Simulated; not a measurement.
# NaGa15N15 at 3 levels of theory: results, times and hardware

The system is a supercell of composition NaGa15N15. A run at the HSE06 level (31 atoms, 1×1×1 shifted k mesh) took 1.9 min, on 8 threads of an AMD EPYC 7R43 (Zen 3), building on an earlier run. Every run below took under five minutes.

Cell: 31 atoms, edges of 6.437, 6.437 and 10.487 Å, angles of 90°, 90° and 120°, 12.14 Å³ per atom. Single points with forces, computed with an electronic-structure code. Settings: a 1×1×1 shifted k mesh; spin-polarised; total moment held. Hardware for each run: 8 threads of an AMD EPYC 7R43 (Zen 3).
- PBE (plane waves to 550 eV with PAW (an earlier set)): 9.6 s; gap 0.71 eV, largest force 0.022 eV/Å, net moment 1.00 μB
- r²SCAN (plane waves to 500 eV with PAW (an earlier set)): 15 s; gap 1.07 eV, largest force 0.237 eV/Å, net moment 1.00 μB
- HSE06 (plane waves to 420 eV with PAW (an earlier set); started from an earlier run; also populations, field gradients and analysis of states): 1.9 min; gap 1.63 eV, largest force 0.348 eV/Å, net moment 1.00 μB

No ratio to PBE is drawn for r²SCAN or HSE06, since the runs differ in settings. At one k point in this cell, the results of HSE06 may be off.

The HSE06 run was launched with `dft run input.yaml --threads 8 --pin off --max-ram 18841MiB --backend cpu --events-out ev --progress --plain --runs-dir out`.

Each time is the wall time of a single run on a host shared with other jobs, which makes it rough. The program was a development build of December 2026, and later builds may differ in speed. With spin, its times can include a search for a lower state. Gaps lie between the cell's highest filled and lowest empty level on the k mesh. The 1×1×1 mesh is coarse, and a denser one would cost more. The results hold for the settings shown, and need not be converged.
